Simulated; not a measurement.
How long does CCSD(T) take for Sn2O?

Sn2O has 3 atoms, and is taken here as neutral and with spin multiplicity 1. A run at the CCSD(T)/def2-TZVPP level (131 basis functions) finished in 14 s, on 2 threads of an Arm Neoverse V2, building on an earlier run. Every run below took under a minute.

Neighbour distances: Sn–Sn 2.87 Å, Sn–O 2.05 Å. Single points, computed with an electronic-structure code. Settings: no search from other starts; core potential; started from an earlier run. Each one ran with 2 threads of an Arm Neoverse V2.

Method        Basis                       Energy (hartree)  Correlation energy (hartree)  HOMO–LUMO gap (eV)  Wall time  Notes
LDA           def2-TZVP (131 functions)   −502.70515        –                             0.51                0.70 s
revPBE-D4     def2-TZVP (131 functions)   −503.97887        –                             0.60                1.2 s
B97M-V        def2-TZVP (131 functions)   −503.85960        –                             0.68                4.8 s
r²SCAN-D4     def2-TZVP (131 functions)   −504.01564        –                             0.80                2.5 s
B3LYP-D4      def2-TZVP (131 functions)   −504.04498        –                             1.68                1.6 s
CAM-B3LYP-D4  def2-TZVP (131 functions)   −503.83071        –                             4.02                1.9 s
HSE06-D4      def2-TZVP (131 functions)   −503.81616        –                             1.32                1.9 s
B2PLYP        def2-TZVP (131 functions)   −503.43649        –                             –                   3.1 s      9 frozen orbitals
MP2           def2-TZVP (131 functions)   −502.46617        −0.85870                      –                   1.7 s      9 frozen orbitals
RPA@PBE       def2-TZVP (131 functions)   −502.74187        −1.18824                      –                   7.0 s      9 frozen orbitals
CCSD(T)       def2-TZVPP (131 functions)  −502.47370        −0.86623                      –                   14 s       9 frozen orbitals

No ratio to LDA/def2-TZVP is drawn for the higher levels, because of different settings or a start from an earlier run.

The CCSD(T)/def2-TZVPP run was launched with:
    dft run in.yaml --threads 2 --pin off --events-out ev --progress --plain --max-ram 4352MiB

Each time is the wall time of a single run on a shared host, where other jobs can slow it. The times of the program are those of a development build of December 2026. Results belong to these settings; their convergence is not shown here.
